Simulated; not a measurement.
# The cost of calculations on LiCu

LiCu (SMILES [Li][Cu]) has 2 atoms, and is taken here as neutral and with spin multiplicity 1. A run at the CCSD(T)/def2-QZVPP level (135 basis functions) needed 7.5 s, on 2 threads of an AMD EPYC 7R13 (Zen 3). Every run below took under ten seconds.

Neighbour distances: Li–Cu 2.32 Å. Single points, computed with an electronic-structure code. Each one ran with 2 threads of an AMD EPYC 7R13 (Zen 3).

| Method | Basis | Energy (hartree) | Correlation energy (hartree) | HOMO–LUMO gap (eV) | Dipole (D) | Wall time | Notes |
| --- | --- | --- | --- | --- | --- | --- | --- |
| LDA | def2-TZVPP (83 functions) | −1645.14361 | – | 2.15 | – | 0.50 s |  |
| BLYP-D4 | def2-TZVPP (83 functions) | −1648.14770 | – | 1.91 | – | 1.1 s |  |
| B97M-V | def2-TZVPP (83 functions) | −1647.72327 | – | 2.03 | – | 2.0 s |  |
| r²SCAN-D4 | def2-TZVPP (83 functions) | −1648.01518 | – | 2.67 | 4.84 | 1.7 s | also forces |
| HSE06-D4 | def2-TZVPP (83 functions) | −1647.76717 | – | 2.57 | – | 1.1 s |  |
| PBE0-D4 | def2-TZVPP (83 functions) | −1647.77088 | – | 3.27 | – | 0.76 s |  |
| r²SCANh-D4 | def2-TZVPP (83 functions) | −1647.99175 | – | 3.12 | – | 1.8 s |  |
| B2PLYP | def2-TZVPP (83 functions) | −1647.75241 | – | – | – | 1.8 s | 9 frozen orbitals |
| RPA@PBE | def2-TZVPP (83 functions) | −1647.04728 | −0.72820 | – | – | 3.4 s | 9 frozen orbitals |
| CCSD(T) | def2-TZVPP (83 functions) | −1646.88879 | −0.51879 | – | – | 1.9 s | 9 frozen orbitals |
| CCSD(T) | def2-QZVPP (135 functions) | −1646.96383 | −0.55378 | – | – | 7.5 s | 9 frozen orbitals |

No ratio to LDA/def2-TZVPP is drawn for the higher levels, because of different settings or a very short run. A busy host probably lengthened the run of RPA@PBE/def2-TZVPP.

The CCSD(T)/def2-QZVPP run was launched with `dft run in.yaml --threads 2 --pin off --events-out ev --progress --plain --max-ram 32768MiB --backend cpu`.

Each time is the wall time of a single run on a shared host, where other jobs can slow it. The times of the program are those of a development build of December 2026. Unless noted, its times include a search for a lower state from other starts. The results hold for the settings shown, and need not be converged.
